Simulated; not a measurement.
How long does CCSD(T) take for C6H17GeNO3?

C6H17GeNO3 has 28 atoms, and is taken here as neutral and with spin multiplicity 1. A run at the CCSD(T)/def2-TZVP level (441 basis functions) needed 68 s, on one NVIDIA H100 GPU and 5 threads of an AMD EPYC 7R13 (Zen 3). Every run below took under five minutes.

Neighbour distances include: Ge–O 1.76 to 1.77 Å, Ge–N 1.80 Å, C–O 1.41 Å, C–C 1.51 Å. Single points, run with an electronic-structure code. Each one ran with one NVIDIA H100 GPU and 5 threads of an AMD EPYC 7R13 (Zen 3).

Method     Basis                      Energy (hartree)  Dipole (D)  Wall time  Notes
LDA        def2-TZVPP                 −2589.13307       0.42        7.1 s      also forces
PBE-D4     def2-TZVPP                 −2595.66115       0.43        7.2 s      also forces
B97M-V     def2-TZVPP                 −2596.14105       0.44        6.7 s      also forces
r²SCAN-D4  def2-TZVPP                 −2596.30902       0.41        7.5 s      also forces
B3LYP-D4   def2-TZVPP                 −2596.69517       0.41        6.5 s      also forces
PBE0-D4    def2-TZVPP                 −2595.75815       0.41        7.9 s      also forces
ωB97M-V    def2-TZVPP                 −2596.26315       0.40        10 s       also forces
PBE-QIDH   def2-TZVPP                 −2595.35003       –           6.8 s
MP2        def2-TZVPP                 −2594.03905       –           8.2 s
CCSD(T)    def2-TZVP (441 functions)  −2594.15180       –           68 s

No ratio to PBE-D4/def2-TZVPP is drawn for the higher levels, because of different settings or a GPU on a shared host.

Each time is the wall time of a single run on a shared host, where other jobs can slow it. Other jobs may have used the GPU too. The times of the program are those of a development build of December 2026. Unless noted, its times include a search for a lower state from other starts. Results belong to these settings; their convergence is not shown here.
